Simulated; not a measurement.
# The cost of calculations on PNO

The system is a crystal of composition PNO. A relaxation of cell and atoms at the r²SCAN level (9 atoms, 6×6×4 k mesh) took 2.7 min, on 1 thread of an Arm Neoverse V2. Every run below took under five minutes.

Starting cell: 9 atoms, space group P3_2, edges of 4.784, 4.784 and 5.281 Å, angles of 90°, 90° and 120°, 11.63 Å³ per atom. Relaxations of cell and atoms, computed with an electronic-structure code. Settings: a 6×6×4 k mesh; no spin polarisation.

| Method | Basis | Relaxed volume (Å³/atom) | Gap (eV) | Wall time | Hardware | Notes |
| --- | --- | --- | --- | --- | --- | --- |
| PBE | PAW, 420 eV | 11.65 | 5.11 | 75 s | 1 thread, Arm Neoverse V2 |  |
| PBEsol | PAW, 420 eV | 11.28 | 5.36 | 2.9 min | 2 threads, AMD EPYC 7571 | also fields on a grid |
| r²SCAN | PAW, 500 eV | 11.19 | 6.22 | 2.7 min | 1 thread, Arm Neoverse V2 |  |

No ratio to PBE is drawn for r²SCAN, since the runs differ in settings.

The r²SCAN run was launched with `dft run input.yaml --threads 1 --pin off --max-ram 3072MiB --backend cpu --events-out ev --progress --plain --runs-dir out`.

Times are wall-clock times, each measured once on a host shared with other jobs, which makes it rough. The times of the program are those of a development build of December 2026. Gaps are read on the k mesh, which can miss the band edges. Results belong to these settings; their convergence is not shown here.
